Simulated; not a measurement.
# How long does PBE0 take for C2H5CuN2?

C2H5CuN2 has 10 atoms, and is taken here with a charge of +1 and with spin multiplicity 2. A run at the PBE0-D4/def2-TZVP level (199 basis functions) finished in 8.0 s, on 4 threads of an AMD EPYC 7R43 (Zen 3), building on an earlier run.

Neighbour distances include: Cu–N 1.80 Å, Cu–C 1.78 Å, C–N 1.18 to 1.40 Å, N–H 1.02 Å. Single points, computed with an electronic-structure code. Settings: def2-TZVP (199 functions); unrestricted; no search from other starts; started from an earlier run. Each run used 4 threads of an AMD EPYC 7R43 (Zen 3).

| Method | Energy (hartree) | Wall time |
| --- | --- | --- |
| PBE-D4 | −1828.59381 | 4.0 s |
| r²SCAN-D4 | −1828.94517 | 8.5 s |
| PBE0-D4 | −1828.58883 | 8.0 s |

No ratio to PBE-D4 is drawn for r²SCAN-D4 or PBE0-D4, because of a start from an earlier run.

The PBE0-D4 run was launched with `dft run in.yaml --threads 4 --pin off --events-out ev --progress --plain --max-ram 3916MiB`.

Times are wall-clock times, each measured once on a host shared with other jobs, which makes it rough. The times of the program are those of a development build of December 2026. The results hold for the settings shown, and need not be converged.
